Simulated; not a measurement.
# How long does r²SCAN take for C6H9NO?

C6H9NO (SMILES C#CCCNC(=C)O) has 17 atoms, and is taken here as neutral and with spin multiplicity 1. A run at the r²SCAN-D4/def2-SVP level (157 basis functions) took 3.0 s, on 2 threads of an Intel Xeon at 2.7 GHz.

Neighbour distances include: C–O 1.37 Å, C–N 1.38 to 1.44 Å, C–C 1.20 to 1.54 Å, O–H 0.96 Å. Single points, run with an electronic-structure code. Each run used 2 threads of an Intel Xeon at 2.7 GHz.

| Method | Basis | Energy (hartree) | HOMO–LUMO gap (eV) | Wall time | Notes |
| --- | --- | --- | --- | --- | --- |
| r²SCAN-D4 | def2-SVP (157 functions) | −363.45670 | 5.23 | 3.0 s | no search from other starts |
| HF | STO-3G (49 functions) | −357.11437 | – | 0.51 s |  |

No ratio is drawn from the two times, since the runs differ in settings.

The r²SCAN-D4/def2-SVP run was launched with `dft run input.yaml --threads 2 --pin off --max-ram 5220MiB --events-out events.jsonl --progress --plain --runs-dir runs`.

Each time is the wall time of a single run on a shared host, where other jobs can slow it. The program was a development build of December 2026, and later builds may differ in speed. Unless noted, its times include a search for a lower state from other starts. The results hold for the settings shown, and need not be converged.
